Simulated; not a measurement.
# C10H24NO3Ta at 5 levels of theory: results, times and hardware

C10H24NO3Ta has 39 atoms, and is taken here with a charge of −1 and with spin multiplicity 2. A run at the PBE-QIDH/def2-TZVP level (618 basis functions) needed 9.0 s, on one NVIDIA H100 GPU and 2 threads of an AMD EPYC 7R13 (Zen 3), building on an earlier run. Every run below took under five minutes.

Neighbour distances include: Ta–O 1.92 to 1.93 Å, Ta–N 1.79 Å, C–O 1.41 to 1.42 Å, C–N 1.42 Å. Single points, run with an electronic-structure code. Settings: unrestricted; core potential. Hardware for each run: one NVIDIA H100 GPU and 2 threads of an AMD EPYC 7R13 (Zen 3).

| Method | Basis | Energy (hartree) | Wall time | Notes |
| --- | --- | --- | --- | --- |
| PBE-D4 | def2-TZVP (618 functions) | −732.59994 | 7.0 s | no search from other starts; density fitting; started from an earlier run |
| HF | def2-mTZVP (389 functions) | −728.34840 | 26 s | also forces |
| PBE0-D4 | def2-TZVP (618 functions) | −732.59904 | 8.5 s | no search from other starts; density fitting |
| PBE-QIDH | def2-TZVP (618 functions) | −732.34157 | 9.0 s | 14 frozen orbitals; no search from other starts; density fitting; started from an earlier run |

No ratio to PBE-D4/def2-TZVP is drawn for PBE0-D4/def2-TZVP or PBE-QIDH/def2-TZVP, because of different settings or a start from an earlier run. The highest filled level lies above zero in at least one run, where the extra charge is then held only by the finite basis.

The starting geometry is the same as above. Geometry optimisation, run with an electronic-structure code. Settings: def2-SVP (348 functions); unrestricted; no search from other starts; core potential. r²SCAN-D4 took 98 s on one NVIDIA H100 GPU and 2 threads of an AMD EPYC 7R13 (Zen 3). Result: energy −732.30233 hartree.

The highest filled level lies above zero in at least one run, where the extra charge is then held only by the finite basis.

The PBE-QIDH/def2-TZVP run was launched with `dft run in.yaml --threads 2 --pin off --events-out ev --progress --plain --max-ram 20480MiB --backend cuda --devices 0, --max-vram 18GiB`.

Each time is the wall time of a single run on a host shared with other jobs, which makes it rough. Other jobs may have used the GPU too. The times of the program are those of a development build of December 2026. Unless noted, its times include a search for a lower state from other starts. The results hold for the settings shown, and need not be converged.
